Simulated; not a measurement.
# The cost of calculations on Sn6

Sn6 has 6 atoms, and is taken here as neutral and with spin multiplicity 1. A run at the CCSD(T)/def2-SVP level (156 basis functions) took 7.5 s, on one NVIDIA H100 GPU and 2 threads of an AMD EPYC 7R13 (Zen 3), building on an earlier run. Every run below took under a minute.

Neighbour distances: Sn–Sn 2.93 to 3.43 Å. Single points, computed with an electronic-structure code. Settings: no search from other starts.

| Method | Basis | Energy (hartree) | Correlation energy (hartree) | HOMO–LUMO gap (eV) | Wall time | Hardware | Notes |
| --- | --- | --- | --- | --- | --- | --- | --- |
| PBE-D4 | def2-TZVP (300 functions) | −1286.10462 | – | 1.60 | 7.5 s | 1 × NVIDIA H100 + 2 threads, AMD EPYC 7R13 (Zen 3) | core potential; started from an earlier run |
| r²SCAN-D4 | def2-TZVP (300 functions) | −1286.56058 | – | 1.78 | 6.5 s | 1 × NVIDIA H100 + 2 threads, AMD EPYC 7R13 (Zen 3) | core potential; started from an earlier run |
| HF | STO-3G (162 functions) | −35779.85365 | – | 6.75 | 16 s | 2 threads, AMD EPYC 7R13 (Zen 3) |  |
| BHLYP-D4 | def2-TZVP (300 functions) | −1285.65568 | – | 4.03 | 4.9 s | 1 × NVIDIA H100 + 2 threads, AMD EPYC 7R13 (Zen 3) | core potential; started from an earlier run |
| HSE06-D4 | def2-TZVP (300 functions) | −1286.12350 | – | 2.14 | 3.9 s | 1 × NVIDIA H100 + 2 threads, AMD EPYC 7R13 (Zen 3) | core potential; started from an earlier run |
| PBE0-D4 | def2-TZVP (300 functions) | −1286.12891 | – | 2.83 | 5.5 s | 1 × NVIDIA H100 + 2 threads, AMD EPYC 7R13 (Zen 3) | core potential; started from an earlier run |
| MP2 | def2-TZVP (300 functions) | −1282.26943 | −1.98477 | – | 6.0 s | 1 × NVIDIA H100 + 2 threads, AMD EPYC 7R13 (Zen 3) | 24 frozen orbitals; core potential; started from an earlier run |
| RPA@PBE | def2-TZVP (300 functions) | −1282.72913 | −2.53048 | – | 10 s | 1 × NVIDIA H100 + 2 threads, AMD EPYC 7R13 (Zen 3) | 24 frozen orbitals; core potential; started from an earlier run |
| CCSD(T) | def2-SVP (156 functions) | −1280.94624 | −0.69615 | – | 7.5 s | 1 × NVIDIA H100 + 2 threads, AMD EPYC 7R13 (Zen 3) | 24 frozen orbitals; core potential; started from an earlier run |

No ratio to PBE-D4/def2-TZVP is drawn for the higher levels, because of different settings or a start from an earlier run.

The CCSD(T)/def2-SVP run was launched with `dft run in.yaml --threads 2 --pin off --events-out ev --progress --plain --max-ram 32768MiB --backend cuda --devices 0, --max-vram 18GiB`.

Times are wall-clock times, each measured once on a shared host, where other jobs can slow it. Other jobs may have used the GPU too. The times of the program are those of a development build of December 2026. The results hold for the settings shown, and need not be converged.
